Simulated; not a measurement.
# B2S: results and run times by method

B2S has 3 atoms, and is taken here as neutral and with spin multiplicity 3, which need not be its ground state. A run at the CCSDT(Q)/cc-pVDZ level (46 basis functions) took 2.7 min, on 1 thread of an AMD EPYC.

Neighbour distances: B–S 1.62 Å, B–B 1.59 Å. Single points, computed with an electronic-structure code. Each run used 1 thread of an AMD EPYC.

| Method | Basis | Energy (hartree) | Correlation energy (hartree) | Dipole (D) | Wall time | Notes |
| --- | --- | --- | --- | --- | --- | --- |
| LDA | cc-pVDZ (46 functions) | −445.80452 | – | – | 10 s | unrestricted |
| PBE | cc-pVDZ (46 functions) | −447.49779 | – | – | 6.0 s | unrestricted |
| r²SCAN | cc-pVDZ (46 functions) | −447.69514 | – | 1.45 | 12 s | unrestricted; also forces |
| HF | cc-pVDZ (46 functions) | −446.79836 | – | – | 4.8 s | unrestricted |
| B3LYP | cc-pVDZ (46 functions) | −447.76912 | – | – | 7.5 s | unrestricted |
| PBE0 | cc-pVDZ (46 functions) | −447.53831 | – | 1.52 | 8.6 s | unrestricted; also forces |
| ωB97M-V | cc-pVDZ (46 functions) | −447.70176 | – | 1.68 | 15 s | unrestricted; also forces |
| B2PLYP | cc-pVDZ (46 functions) | −447.55296 | – | – | 10 s | 7 frozen orbitals; unrestricted |
| MP2 | 6-31G* (49 functions) | −447.01896 | −0.24791 | – | 11 s | no frozen orbitals; restricted open-shell |
| RPA@PBE | cc-pVDZ (46 functions) | −447.19256 | −0.42239 | – | 8.0 s | 7 frozen orbitals; unrestricted |
| CCSD(T) | cc-pVDZ (46 functions) | −447.06888 | −0.27052 | – | 62 s | 7 frozen orbitals; unrestricted; also forces |
| CCSDT(Q) | cc-pVDZ (46 functions) | −447.07166 | −0.27330 | – | 2.7 min | 7 frozen orbitals; unrestricted |

No ratio to PBE/cc-pVDZ is drawn for the higher levels, because of different settings or searches for a lower state. CCSDT(Q)/cc-pVDZ lies 2.78 millihartree below CCSD(T)/cc-pVDZ. A busy host probably lengthened several of these runs.

The CCSDT(Q)/cc-pVDZ run was launched with `dft run in.yaml --threads 1 --pin off --events-out ev --progress --plain --max-ram 2393MiB`.

Times are wall-clock times, each measured once on a host shared with other jobs, which makes it rough. The program was a development build of December 2026, and later builds may differ in speed. Unless noted, its times include a search for a lower state from other starts. Results belong to these settings; their convergence is not shown here.
